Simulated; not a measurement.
# What HF and r²SCAN cost for C3H10O2SSi

C3H10O2SSi (SMILES CO[SiH2]OCSC) has 17 atoms, and is taken here as neutral and with spin multiplicity 1. A run at the r²SCAN-D4/def2-SVP level (156 basis functions) took 2.2 s, on 4 threads of an Arm Neoverse V1. Every run below took under ten seconds.

Neighbour distances include: C–S 1.82 Å, Si–O 1.61 to 1.63 Å, C–O 1.38 to 1.40 Å, Si–H 1.45 to 1.46 Å. Single points, computed with an electronic-structure code. Each run used 4 threads of an Arm Neoverse V1.

| Method | Basis | Energy (hartree) | Wall time | Notes |
| --- | --- | --- | --- | --- |
| r²SCAN-D4 | def2-SVP (156 functions) | −957.89061 | 2.2 s | no search from other starts |
| HF | STO-3G (53 functions) | −944.53968 | 0.22 s |  |

No ratio is drawn from the two times, since the runs differ in settings.

The r²SCAN-D4/def2-SVP run was launched with `dft run input.yaml --threads 4 --pin off --max-ram 7830MiB --events-out events.jsonl --progress --plain --runs-dir runs`.

Each time is the wall time of a single run on a host shared with other jobs, which makes it rough. The program was a development build of December 2026, and later builds may differ in speed. Unless noted, its times include a search for a lower state from other starts. The results hold for the settings shown, and need not be converged.
